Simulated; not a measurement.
Timings for BGeNH: PBE, CCSDT(Q) and more

BGeNH has 4 atoms, and is taken here as neutral and with spin multiplicity 4, which need not be its ground state. A run at the CCSDT(Q)/cc-pVDZ level (60 basis functions) took 61 s, on 1 thread of an Arm Neoverse V2. Every run below took under five minutes.

Neighbour distances: Ge–N 1.85 Å, B–Ge 2.22 Å, B–N 1.31 Å, B–H 1.18 Å. Single points, run with an electronic-structure code. Settings: cc-pVDZ (60 functions); unrestricted. Each one ran with 1 thread of an Arm Neoverse V2.

Method    Energy (hartree)  Correlation energy (hartree)  Wall time  Notes
PBE       −2156.60464       –                             3.2 s
revPBE    −2156.84657       –                             3.3 s
r²SCAN    −2156.96899       –                             9.5 s
HF        −2154.93724       –                             2.1 s
B3LYP     −2157.06687       –                             2.6 s
PBE0      −2156.66250       –                             2.7 s
ωB97M-V   −2156.87920       –                             11 s
B2PLYP    −2156.52422       –                             4.4 s      16 frozen orbitals
RPA@PBE   −2155.37723       −0.47967                      5.5 s      16 frozen orbitals
BCCD      −2155.23809       −0.30085                      11 s       16 frozen orbitals
CCSD(T)   −2155.25313       −0.31589                      11 s       16 frozen orbitals
CCSDT(Q)  −2155.25560       −0.31836                      61 s       16 frozen orbitals

No ratio to PBE is drawn for the higher levels, because of searches for a lower state. CCSDT(Q) lies 2.47 millihartree below CCSD(T).

Another geometry was used too. Neighbour distances: Ge–N 1.88 Å, B–Ge 2.15 Å, B–N 1.32 Å, B–H 1.15 Å. The geometry need not be a minimum. Single points, run with an electronic-structure code. Settings: unrestricted. Each one ran with 1 thread of an Arm Neoverse N1.

Method  Basis                   Energy (hartree)  Correlation energy (hartree)  Wall time  Notes
PBE     cc-pVDZ (60 functions)  −2156.60625       –                             3.7 s
MP2     STO-3G (29 functions)   −2130.42254       −0.11856                      0.63 s     no frozen orbitals

No ratio is drawn from the two times, since the runs differ in settings.

The CCSDT(Q)/cc-pVDZ run was launched with:
    dft run in.yaml --threads 1 --pin off --events-out ev --progress --plain --max-ram 2393MiB

Times are wall-clock times, each measured once on a host shared with other jobs, which makes it rough. The times of the program are those of a development build of December 2026. Unless noted, its times include a search for a lower state from other starts. The results hold for the settings shown, and need not be converged.
